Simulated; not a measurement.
# What PBE and RPA@PBE cost for In3P3H12

In3P3H12 has 18 atoms, and is taken here as neutral and with spin multiplicity 1. A run at the RPA@PBE/def2-TZVP level (333 basis functions) took 31 s, on 4 threads of an Arm Neoverse V1, building on an earlier run. Every run below took under five minutes.

Neighbour distances: In–P 2.64 Å, In–H 1.72 Å, P–H 1.42 Å. Single points, computed with an electronic-structure code. Settings: no search from other starts. Each one ran with 4 threads of an Arm Neoverse V1.

| Method | Basis | Energy (hartree) | Correlation energy (hartree) | HOMO–LUMO gap (eV) | Wall time | Notes |
| --- | --- | --- | --- | --- | --- | --- |
| PBE-D4 | def2-TZVP (333 functions) | −1601.25275 | – | 4.77 | 8.5 s | core potential; started from an earlier run |
| r²SCAN-D4 | def2-TZVP (333 functions) | −1601.87014 | – | 5.20 | 18 s | core potential; started from an earlier run |
| HF | STO-3G (120 functions) | −18066.54986 | – | 15.41 | 2.6 s |  |
| CAM-B3LYP-D4 | def2-TZVP (333 functions) | −1601.69783 | – | 8.55 | 22 s | core potential; started from an earlier run |
| PBE0-D4 | def2-TZVP (333 functions) | −1601.35531 | – | 6.55 | 21 s | core potential; started from an earlier run |
| r²SCANh-D4 | def2-TZVP (333 functions) | −1601.82486 | – | 5.86 | 27 s | core potential; started from an earlier run |
| PBE-QIDH | def2-TZVP (333 functions) | −1600.44914 | – | – | 88 s | 27 frozen orbitals; core potential; started from an earlier run; also forces |
| MP2 | def2-TZVP (333 functions) | −1598.23044 | −1.34956 | – | 21 s | 27 frozen orbitals; core potential; started from an earlier run |
| RPA@PBE | def2-TZVP (333 functions) | −1598.93977 | −2.17902 | – | 31 s | 27 frozen orbitals; core potential; started from an earlier run |

No ratio to PBE-D4/def2-TZVP is drawn for the higher levels, because of different settings or a start from an earlier run.

Neighbour distances at the start: In–P 2.63 Å, In–H 1.70 to 1.71 Å, P–H 1.39 Å. Geometry optimisations, run with an electronic-structure code. Settings: def2-SVP (192 functions); no search from other starts; core potential.

| Method | Energy (hartree) | HOMO–LUMO gap (eV) | Dipole (D) | Wall time | Hardware |
| --- | --- | --- | --- | --- | --- |
| r²SCAN-D4 | −1601.49392 | 5.48 | 1.89 | 82 s | 4 threads, Arm Neoverse V1 |
| B3LYP-D4 | −1601.65299 | 6.21 | 1.83 | 68 s | 4 threads, Arm Neoverse V2 |

No ratio is drawn from the two times, since the runs differ in hardware.

The RPA@PBE/def2-TZVP run was launched with `dft run in.yaml --threads 4 --pin off --events-out ev --progress --plain --max-ram 4787MiB`.

Times are wall-clock times, each measured once on a host shared with other jobs, which makes it rough. The program was a development build of December 2026, and later builds may differ in speed. Results belong to these settings; their convergence is not shown here.
